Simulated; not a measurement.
# The cost of calculations on BSiPNH7O

BSiPNH7O (SMILES BNP[SiH2]O) has 12 atoms, and is taken here as neutral and with spin multiplicity 1. A geometry optimisation at the PBE0/def2-SVP level (113 basis functions) needed 40 s, on 2 threads of an AMD EPYC 9R45 (Zen 5). Every run below took under five minutes.

Neighbour distances at the start include: Si–P 2.22 Å, P–N 1.79 Å, Si–O 1.79 Å, B–N 1.48 Å. Geometry optimisations, computed with an electronic-structure code.

| Method | Basis | Energy (hartree) | Dipole (D) | Wall time | Hardware |
| --- | --- | --- | --- | --- | --- |
| CAM-B3LYP-D4 | STO-3G (40 functions) | −780.51168 | 2.84 | 1.8 min | 1 thread, Arm Neoverse V1 |
| PBE0 | def2-SVP (113 functions) | −789.18998 | 2.00 | 40 s | 2 threads, AMD EPYC 9R45 (Zen 5) |

No cost ratio is given, since the runs differ in hardware and settings.

The PBE0/def2-SVP run was launched with `dft run input.yaml --threads 2 --pin off --max-ram 3072MiB --backend cpu --events-out ev --progress --plain --runs-dir out`.

Each time is the wall time of a single run on a shared host, where other jobs can slow it. The program was a development build of December 2026, and later builds may differ in speed. Unless noted, its times include a search for a lower state from other starts. Results belong to these settings; their convergence is not shown here.
